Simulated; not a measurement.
# How long does r²SCAN take for GeSiNH2F2?

GeSiNH2F2 (SMILES N=[SiH][Ge]([F])[F]) has 7 atoms, and is taken here as neutral and with spin multiplicity 2. A run at the r²SCAN-D4/def2-SVP level (102 basis functions) took 2.6 s, on 2 threads of an Intel Xeon 6975P-C (Granite Rapids). Every run below took under ten seconds.

Neighbour distances include: Ge–Si 2.64 Å, Ge–F 1.87 to 1.88 Å, Si–N 1.61 Å, Si–H 1.47 Å. Single points, run with an electronic-structure code. Settings: unrestricted. Each one ran with 2 threads of an Intel Xeon 6975P-C (Granite Rapids).
- r²SCAN-D4 (def2-SVP, 102 functions; no search from other starts): 2.6 s; energy −2621.42468 hartree
- HF (STO-3G, 44 functions): 1.4 s; energy −2588.17119 hartree

No cost ratio is given, since the runs differ in settings. ⟨S²⟩ of the unrestricted determinant reaches 1.41, against 0.75 for a pure spin state.

The r²SCAN-D4/def2-SVP run was launched with `dft run input.yaml --threads 2 --pin off --max-ram 4350MiB --events-out events.jsonl --progress --plain --runs-dir runs`.

Each time is the wall time of a single run on a shared host, where other jobs can slow it. The program was a development build of December 2026, and later builds may differ in speed. Unless noted, its times include a search for a lower state from other starts. Results belong to these settings; their convergence is not shown here.
